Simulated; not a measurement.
# Sr3NbO at 2 levels of theory: results, times and hardware

The system is a crystal of composition Sr3NbO. A run at the r²SCAN level (5 atoms, 8×8×4 k mesh) took 33 s, on 1 thread of an Intel Xeon Platinum 8259CL (Cascade Lake). Every run below took under a minute.

Starting cell: 5 atoms, space group P4/mmm, edges of 3.542, 3.542 and 10.933 Å, angles of 90°, 27.43 Å³ per atom. Relaxation of cell and atoms, computed with an electronic-structure code. Settings: plane waves to 420 eV with PAW; a 5×5×2 k mesh; no spin polarisation. PBE took 43 s on 1 thread of an Intel Xeon Platinum 8259CL (Cascade Lake). Result: relaxed volume 28.97 Å³/atom, no gap.

Another cell: 5 atoms, space group P4/mmm, edges of 3.621, 3.621 and 10.277 Å, angles of 90°, 26.95 Å³ per atom. Single point with forces and stress, run with an electronic-structure code. Settings: plane waves to 500 eV with PAW; an 8×8×4 k mesh; no spin polarisation. r²SCAN took 33 s on 1 thread of an Intel Xeon Platinum 8259CL (Cascade Lake). Result: no gap, pressure −0.5 GPa, largest force 0.114 eV/Å.

The r²SCAN run was launched with `dft run input.yaml --threads 1 --pin off --max-ram 2560MiB --backend cpu --events-out ev --progress --plain --runs-dir out`.

Times are wall-clock times, each measured once on a host shared with other jobs, which makes it rough. The times of the program are those of a development build of December 2026. Results belong to these settings; their convergence is not shown here.
